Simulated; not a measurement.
# What PBE and PBE-QIDH cost for C2H8AgP

C2H8AgP has 12 atoms, and is taken here as neutral and with spin multiplicity 3, which need not be its ground state. A run at the PBE-QIDH/def2-mTZVP level (117 basis functions) finished in 50 s, on 4 threads of an Intel Xeon at 2.5 GHz. Every run below took under five minutes.

Neighbour distances include: Ag–P 2.42 Å, C–P 1.83 Å, Ag–H 1.65 Å, P–H 1.42 Å. Single points, run with an electronic-structure code. Settings: unrestricted; core potential. Each run used 4 threads of an Intel Xeon at 2.5 GHz.

| Method | Basis | Energy (hartree) | Wall time | Notes |
| --- | --- | --- | --- | --- |
| PBE-D4 | def2-TZVP (187 functions) | −569.01154 | 20 s | no search from other starts; started from an earlier run |
| r²SCAN-D4 | def2-TZVP (187 functions) | −569.24423 | 63 s | no search from other starts; started from an earlier run |
| PBE0-D4 | def2-TZVP (187 functions) | −569.03601 | 40 s | no search from other starts |
| PBE-QIDH | def2-mTZVP (117 functions) | −568.62602 | 50 s | 7 frozen orbitals |

No ratio to PBE-D4/def2-TZVP is drawn for r²SCAN-D4/def2-TZVP, PBE0-D4/def2-TZVP or PBE-QIDH/def2-mTZVP, because of different settings or a start from an earlier run.

The PBE-QIDH/def2-mTZVP run was launched with `dft run in.yaml --threads 4 --pin off --events-out ev --progress --plain --max-ram 3916MiB`.

Each time is the wall time of a single run on a host shared with other jobs, which makes it rough. The program was a development build of December 2026, and later builds may differ in speed. Unless noted, its times include a search for a lower state from other starts. Results belong to these settings; their convergence is not shown here.
